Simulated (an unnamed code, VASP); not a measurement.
The cost of calculations on FeSi47C48

The system is a supercell of composition FeSi47C48. A run at the HSE06 level (96 atoms, 1×1×1 k mesh) needed 1.7 h in VASP, on one NVIDIA H100 GPU and 4 MPI ranks on an AMD EPYC 7R13 (Zen 3).

Cell: 96 atoms, edges of 9.234, 10.663 and 10.076 Å, angles of 90°, 10.33 Å³ per atom. Single points with forces and populations, run with the unnamed code. Settings: no spin polarisation. Each one ran with one NVIDIA H100 GPU and 4 threads of an AMD EPYC 7R13 (Zen 3).

Method  Basis        k mesh         Gap (eV)  Largest force (eV/Å)  Notes
PBE     PAW, 420 eV  1×1×1 shifted  1.15      0.218                 symmetry off; also analysis of states
PBEsol  PAW, 420 eV  2×2×2 shifted  1.02      0.093                 also stress
r²SCAN  PAW, 500 eV  1×1×1 shifted  1.63      0.341                 symmetry off; also analysis of states

No ratio to PBE is drawn for r²SCAN, since the runs differ in settings.

The cell is the same as above. Single points with forces and stress, computed with VASP 6.6.1. Settings: plane waves to 520 eV with PAW (C, Fe, Si); a 1×1×1 k mesh; no spin polarisation.

Method  Gap (eV)  Pressure (GPa)  Largest force (eV/Å)  Wall time  Hardware                                              Notes
PBEsol  0.84      0.5             0.319                 12 min     1 MPI rank, AMD EPYC 7R13 (Zen 3)
HSE06   2.87      −1.4            0.542                 1.7 h      1 × NVIDIA H100 + 4 MPI ranks, AMD EPYC 7R13 (Zen 3)  PRECFOCK = Fast

No cost ratio is given, since the runs differ in hardware and settings. From PBEsol to HSE06 the gap goes from 0.84 to 2.87 eV. The time of HSE06 includes a first step with PBE, which took 8.3 min. A busy host probably lengthened the runs of PBEsol and HSE06.

Each step of the HSE06 run was launched with:
    mpirun -np 4 vasp_gam > vasp.out

Times are wall-clock times, each measured once on a host shared with other jobs, which makes it rough. Other jobs may have used the GPU too. Gaps lie between the cell's highest filled and lowest empty level on the k mesh. Results belong to these settings; their convergence is not shown here.
